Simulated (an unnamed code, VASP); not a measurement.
Mo16GeS36 at 3 levels of theory: results, times and hardware

The system is a supercell of composition Mo16GeS36 with a charge of −4 per cell. A run at the r²SCANh level (53 atoms, 1×1×1 k mesh) took 17 min in VASP, on one NVIDIA H100 GPU and 4 MPI ranks on an AMD EPYC 7R13 (Zen 3).

Cell: 53 atoms, edges of 9.367, 9.367 and 12.083 Å, angles of 90°, 90° and 120°, 17.32 Å³ per atom. Single points with forces and stress, computed with VASP 6.6.1. Settings: a 1×1×1 k mesh; no spin polarisation.

Method   Basis                         Largest force (eV/Å)  Wall time  Hardware                                              Notes
PBE      PAW (Ge_d, Mo_sv, S), 410 eV  0.041                 7.1 min    1 MPI rank, Intel Xeon                                also fields on a grid
r²SCANh  PAW (Ge_d, Mo_sv, S), 450 eV  0.501                 17 min     1 × NVIDIA H100 + 4 MPI ranks, AMD EPYC 7R13 (Zen 3)  PRECFOCK = Fast

No ratio is drawn from the two times, since the runs differ in hardware and settings. The time of r²SCANh includes a first step with PBE, which took 3.0 min.

Cell: 53 atoms, edges of 9.367, 9.367 and 12.083 Å, angles of 90°, 90° and 120°, 17.32 Å³ per atom. Its atoms' positions may differ from those above. Single points with forces, run with the unnamed code. Settings: no spin polarisation. Each one ran with one NVIDIA H100 GPU and 2 threads of an AMD EPYC 7R13 (Zen 3).

Method  Basis                         k mesh         Gap (eV)  Largest force (eV/Å)
PBE     PAW (an earlier set), 420 eV  2×2×2 shifted  0.04      0.509
r²SCAN  PAW (an earlier set), 500 eV  1×1×1 shifted  0.39      0.330

Each step of the r²SCANh run was launched with:
    mpirun -np 4 vasp_gam > vasp.out

Each time is the wall time of a single run on a shared host, where other jobs can slow it. Other jobs may have used the GPU too. The unnamed code was a development build of December 2026. Gaps lie between the cell's highest filled and lowest empty level on the k mesh. The 1×1×1 mesh is coarse, and a denser one would cost more. Results belong to these settings; their convergence is not shown here.
